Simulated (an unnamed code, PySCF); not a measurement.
C5H3F3S: results and run times by method

C5H3F3S (SMILES Fc1cscc1C(F)F) has 12 atoms, and is taken here as neutral and with spin multiplicity 1. A run at the CCSD(T)/def2-SVP level (145 basis functions) finished in 52 s in the unnamed code, on 4 threads of an Arm Neoverse V1.

Neighbour distances: C–S 1.73 Å, C–F 1.34 to 1.36 Å, C–C 1.37 to 1.50 Å, C–H 1.09 to 1.10 Å. Single points, run with the unnamed code. Each run used 4 threads of an Arm Neoverse V1.

Method   Basis                       Energy (hartree)  Correlation energy (hartree)  Wall time  Notes
MP2      def2-TZVPP (332 functions)  −888.81688        −1.69910                      13 s       13 frozen orbitals
CCSD(T)  def2-SVP (145 functions)    −887.79819        −1.40998                      52 s       13 frozen orbitals

No ratio is drawn from the two times, since the runs differ in settings.

Another geometry was used too. Neighbour distances: C–S 1.71 to 1.72 Å, C–F 1.34 to 1.36 Å, C–C 1.36 to 1.50 Å, C–H 1.07 to 1.10 Å. NMR calculation, computed with PySCF 2.14.0 (with in-house routines). Settings: IGLO-II (229 functions); density fitting; B3LYP. Result: mean C shielding 51.8 ppm, mean H shielding 25.23 ppm, HOMO–LUMO gap 5.89 eV.

Another geometry was used too. Neighbour distances: C–S 1.71 Å, C–F 1.33 to 1.36 Å, C–C 1.36 to 1.50 Å, C–H 1.07 to 1.10 Å. Single point, run with the unnamed code. Settings: def2-SVP (145 functions); no search from other starts. r²SCAN-D4 took 2.4 s on 4 threads of an Arm Neoverse V1. Result: energy −889.27813 hartree.

The CCSD(T)/def2-SVP run was launched with:
    dft run input.yaml --threads 4 --pin off --max-ram 7830MiB --events-out events.jsonl --progress --plain --runs-dir runs

Each time is the wall time of a single run on a host shared with other jobs, which makes it rough. The times of the unnamed code are those of a development build of December 2026. Unless noted, its times include a search for a lower state from other starts. Results belong to these settings; their convergence is not shown here.
